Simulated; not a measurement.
# What LDA and CCSD(T) cost for AlSiNH5OF

AlSiNH5OF (SMILES [NH2][Al]([F])[O][SiH3]) has 10 atoms, and is taken here as neutral and with spin multiplicity 1. A run at the CCSD(T)/def2-TZVPP level (247 basis functions) needed 2.3 min, on 4 threads of an Arm Neoverse V1. Every run below took under five minutes.

Neighbour distances include: Al–F 1.64 Å, Si–O 1.62 Å, Al–O 1.67 Å, Al–N 1.75 Å. Single points, run with an electronic-structure code. Hardware for each run: 4 threads of an Arm Neoverse V1.

| Method | Basis | Energy (hartree) | Correlation energy (hartree) | HOMO–LUMO gap (eV) | Dipole (D) | Wall time | Notes |
| --- | --- | --- | --- | --- | --- | --- | --- |
| LDA | def2-TZVPP (247 functions) | −761.22757 | – | 4.85 | – | 1.3 s |  |
| revPBE-D4 | def2-TZVPP (247 functions) | −764.90726 | – | 4.97 | – | 2.0 s |  |
| B97M-V | def2-TZVPP (247 functions) | −764.89257 | – | 5.37 | – | 7.5 s |  |
| r²SCAN-D4 | def2-TZVPP (247 functions) | −764.93552 | – | 5.68 | 2.07 | 4.1 s | also forces |
| BHLYP-D4 | def2-TZVPP (247 functions) | −765.01018 | – | 9.25 | – | 3.0 s |  |
| HSE06-D4 | def2-TZVPP (247 functions) | −764.59267 | – | 6.41 | – | 3.1 s |  |
| PBE0-D4 | def2-TZVPP (247 functions) | −764.61622 | – | 7.19 | – | 2.8 s |  |
| PBE-QIDH | def2-TZVPP (247 functions) | −764.41818 | – | – | – | 5.0 s | 13 frozen orbitals |
| MP2 | def2-QZVPP (461 functions) | −763.87905 | −0.97199 | – | – | 24 s | 13 frozen orbitals |
| RPA@PBE | def2-TZVPP (247 functions) | −764.25004 | −1.43581 | – | – | 6.0 s | 13 frozen orbitals |
| CCSD(T) | def2-TZVPP (247 functions) | −763.83479 | −0.95681 | – | – | 2.3 min | 13 frozen orbitals |

At the same numerical settings on the same kind of machine, PBE-QIDH/def2-TZVPP took about 3.9 times as long as LDA/def2-TZVPP, RPA@PBE/def2-TZVPP about 4.6 times and CCSD(T)/def2-TZVPP about 110 times. No ratio to LDA/def2-TZVPP is drawn for r²SCAN-D4/def2-TZVPP or MP2/def2-QZVPP, since the runs differ in settings.

The CCSD(T)/def2-TZVPP run was launched with `dft run in.yaml --threads 4 --pin off --events-out ev --progress --plain --max-ram 10444MiB`.

Times are wall-clock times, each measured once on a shared host, where other jobs can slow it. The times of the program are those of a development build of December 2026. Unless noted, its times include a search for a lower state from other starts. The results hold for the settings shown, and need not be converged.
